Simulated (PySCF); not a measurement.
# Timings for CH2OSm: HF and TPSSh

CH2OSm has 5 atoms, and is taken here with a charge of +3 and with spin multiplicity 1. A run at the TPSSh level (71 basis functions) needed 3.3 s in PySCF, on 2 threads of an Arm Neoverse V1, building on an earlier run.

Neighbour distances: Sm–O 2.12 Å, Sm–C 3.39 Å, C–O 1.27 Å, C–H 1.11 Å. Single points with forces, run with PySCF 2.14.0. Settings: Sm lcecp-1-SVP with ECP51, O def2-SVP, C def2-SVP, H def2-SVP (71 functions); density fitting; 5 f electrons in the core, outside the multiplicity; started from an earlier run. Each run used 2 threads of an Arm Neoverse V1.

| Method | Energy (hartree) | HOMO–LUMO gap (eV) | Wall time |
| --- | --- | --- | --- |
| HF | −146.90709 | 13.06 | 1.1 s |
| TPSSh | −147.86798 | 4.56 | 3.3 s |

No ratio is drawn from the two times, because of a start from an earlier run.

The TPSSh run was launched with `OMP_NUM_THREADS=2 python run.py`.

Each time is the wall time of a single run on a host shared with other jobs, which makes it rough. Results belong to these settings; their convergence is not shown here.
